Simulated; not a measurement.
# What PBE and r²SCAN cost for Li2CdGeSe4

The system is a crystal of composition Li2CdGeSe4. A run at the r²SCAN level (8 atoms, 6×6×6 k mesh) took 40 s, on 2 threads of an Arm Neoverse V2.

Cell: 8 atoms, space group I-42m, edges of 7.118 Å, angles of 131.8°, 131.8° and 70.5°, 24.53 Å³ per atom. Single points with forces, stress and bands on a path, computed with an electronic-structure code. Settings: a 6×6×6 k mesh; no spin polarisation. Each run used 2 threads of an Arm Neoverse V2.
- PBE (plane waves to 420 eV with PAW): 18 s; gap 1.45 eV, pressure 1.4 GPa, largest force 0.263 eV/Å
- r²SCAN (plane waves to 500 eV with PAW): 40 s; gap 1.88 eV, pressure 0.0 GPa, largest force 0.001 eV/Å

No cost ratio is given, since the runs differ in settings.

Starting cell: 8 atoms, space group I-42m, edges of 7.073 Å, angles of 131.9°, 131.9° and 70.4°, 24.01 Å³ per atom. Relaxation of cell and atoms, computed with an electronic-structure code. Settings: plane waves to 500 eV with PAW; a 6×6×6 k mesh; no spin polarisation. r²SCAN+rVV10 took 2.4 min on 4 threads of an Intel Xeon at 2.5 GHz (Skylake/Cascade Lake). Result: relaxed volume 24.10 Å³/atom, gap 1.88 eV.

The r²SCAN run was launched with `dft run input.yaml --threads 2 --pin off --max-ram 3686MiB --backend cpu --events-out ev --progress --plain --runs-dir out`.

Each time is the wall time of a single run on a shared host, where other jobs can slow it. The program was a development build of December 2026, and later builds may differ in speed. Gaps are read on the k mesh, which can miss the band edges. The results hold for the settings shown, and need not be converged.
